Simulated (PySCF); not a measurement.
# Timings for C10H8Se: HF and B97-2

C10H8Se (SMILES [SeH]c1ccc2cccccc1-2) has 19 atoms, and is taken here as neutral and with spin multiplicity 1. An NMR calculation at the B97-2/6-31G* level (188 basis functions) took 41 s in PySCF, on 1 thread of an Arm Neoverse V2. Every run below took under a minute.

Neighbour distances: C–Se 1.88 Å, C–C 1.38 to 1.50 Å, Se–H 1.45 Å, C–H 1.08 to 1.09 Å. NMR calculation, computed with PySCF 2.14.0 (with in-house routines). Settings: 6-31G* (188 functions); density fitting. B97-2 took 41 s on 1 thread of an Arm Neoverse V2. Result: mean C shielding 72.5 ppm, mean H shielding 25.35 ppm, HOMO–LUMO gap 3.00 eV.

The geometry is the same as above. Single point, computed with PySCF 2.14.0 (with in-house routines). Settings: 6-31G* (188 functions); density fitting. HF took 9.2 s on 1 thread of an Arm Neoverse V2. Result: energy −2782.80496 hartree, HOMO–LUMO gap 8.00 eV, dipole 2.87 D.

Times are wall-clock times, each measured once on a host shared with other jobs, which makes it rough. Results belong to these settings; their convergence is not shown here.
